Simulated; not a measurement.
# The cost of calculations on MgBH3O

MgBH3O has 6 atoms, and is taken here as neutral and with spin multiplicity 1. A run at the CCSD(T)/def2-TZVPP level (136 basis functions) needed 17 s, on 2 threads of an Arm Neoverse V2. Every run below took under a minute.

Neighbour distances: Mg–B 2.75 Å, B–O 1.31 Å, O–H 0.96 Å, H–H 0.75 Å. No bond of normal length joins MgBHO and H2, which come within 2.75 Å. Single points, run with an electronic-structure code. Settings: def2-TZVPP (136 functions). Each run used 2 threads of an Arm Neoverse V2.
- PBE-D4: 0.95 s; energy −301.67834 hartree
- r²SCAN-D4: 2.3 s; energy −301.83298 hartree
- B3LYP-D4: 1.2 s; energy −301.96470 hartree
- PBE0-D4: 1.2 s; energy −301.69722 hartree, HOMO–LUMO gap 3.16 eV
- ωB97M-V: 4.7 s; energy −301.87080 hartree
- CCSD(T) (3 frozen orbitals): 17 s; energy −301.46645 hartree, correlation energy −0.59317 hartree

With matching settings and hardware, ωB97M-V took about 2.1 times as long as r²SCAN-D4, and CCSD(T) about 7.3 times.

The CCSD(T) run was launched with `dft run in.yaml --threads 2 --pin off --events-out ev --progress --plain --max-ram 4352MiB`.

Times are wall-clock times, each measured once on a shared host, where other jobs can slow it. The program was a development build of December 2026, and later builds may differ in speed. Unless noted, its times include a search for a lower state from other starts. The results hold for the settings shown, and need not be converged.
